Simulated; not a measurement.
# NiGe2 at 2 levels of theory: results, times and hardware

The system is a crystal of composition NiGe2. A relaxation of cell and atoms at the r²SCAN level (12 atoms, 8×8×8 k mesh) finished in 25 min, on 1 thread of an Arm Neoverse V2.

Starting cell: 12 atoms, space group Cmce, edges of 6.128, 6.128 and 5.741 Å, angles of 90°, 90° and 55.7°, 14.84 Å³ per atom. Relaxations of cell and atoms, computed with an electronic-structure code. Settings: no spin polarisation.
- PBE (plane waves to 420 eV with PAW; 4×4×4 mesh): 65 s on 4 threads of an Intel Xeon at 2.5 GHz (Skylake/Cascade Lake); relaxed volume 15.42 Å³/atom, no gap
- r²SCAN (plane waves to 500 eV with PAW; 8×8×8 mesh): 25 min on 1 thread of an Arm Neoverse V2; relaxed volume 14.80 Å³/atom, no gap

No cost ratio is given, since the runs differ in hardware and settings.

The r²SCAN run was launched with `dft run input.yaml --threads 1 --pin off --max-ram 3072MiB --backend cpu --events-out ev --progress --plain --runs-dir out`.

Times are wall-clock times, each measured once on a host shared with other jobs, which makes it rough. The program was a development build of December 2026, and later builds may differ in speed. The results hold for the settings shown, and need not be converged.
